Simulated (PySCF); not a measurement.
# Timings for C4H7O: M06-2X and ωB97X

C4H7O (SMILES CC(C)C#[O+]) has 12 atoms, and is taken here with a charge of +1 and with spin multiplicity 1. A run at the ωB97X-D3(BJ)/def2-TZVP level (197 basis functions) needed 8.2 s in PySCF, on 1 thread of an Arm Neoverse V1. Every run below took under ten seconds.

Neighbour distances: C–O 1.12 Å, C–C 1.43 to 1.55 Å, C–H 1.10 to 1.11 Å. Single points, computed with PySCF 2.14.0 (with in-house routines). Settings: density fitting. Hardware for each run: 1 thread of an Arm Neoverse V1.

| Method | Basis | Energy (hartree) | HOMO–LUMO gap (eV) | Wall time |
| --- | --- | --- | --- | --- |
| M06-2X | def2-SVP (105 functions) | −231.27664 | 10.71 | 7.0 s |
| ωB97X-D3(BJ) | def2-TZVP (197 functions) | −231.75063 | 13.20 | 8.2 s |

No ratio is drawn from the two times, since the runs differ in settings.

Times are wall-clock times, each measured once on a shared host, where other jobs can slow it. The results hold for the settings shown, and need not be converged.
